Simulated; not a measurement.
# CuSe at 2 levels of theory: results, times and hardware

The system is a crystal of composition CuSe. A relaxation of cell and atoms at the r²SCAN level (4 atoms, 10×10×8 k mesh) needed 43 s, on 2 threads of an AMD EPYC 9R14 (Zen 4).

Starting cell: 4 atoms, space group P4/nmm, edges of 3.775, 3.775 and 5.438 Å, angles of 90°, 19.37 Å³ per atom. Relaxations of cell and atoms, computed with an electronic-structure code. Settings: no spin polarisation.
- PBE (plane waves to 420 eV with PAW; 12×12×8 mesh): 1.7 min on 1 thread of an AMD EPYC 7R43 (Zen 3); relaxed volume 20.24 Å³/atom, no gap
- r²SCAN (plane waves to 500 eV with PAW; 10×10×8 mesh; also fields on a grid): 43 s on 2 threads of an AMD EPYC 9R14 (Zen 4); relaxed volume 19.59 Å³/atom, no gap

No ratio is drawn from the two times, since the runs differ in hardware and settings.

The r²SCAN run was launched with `dft run input.yaml --threads 2 --pin off --max-ram 5120MiB --backend cpu --events-out ev --progress --plain --runs-dir out`.

Each time is the wall time of a single run on a shared host, where other jobs can slow it. The times of the program are those of a development build of December 2026. The results hold for the settings shown, and need not be converged.
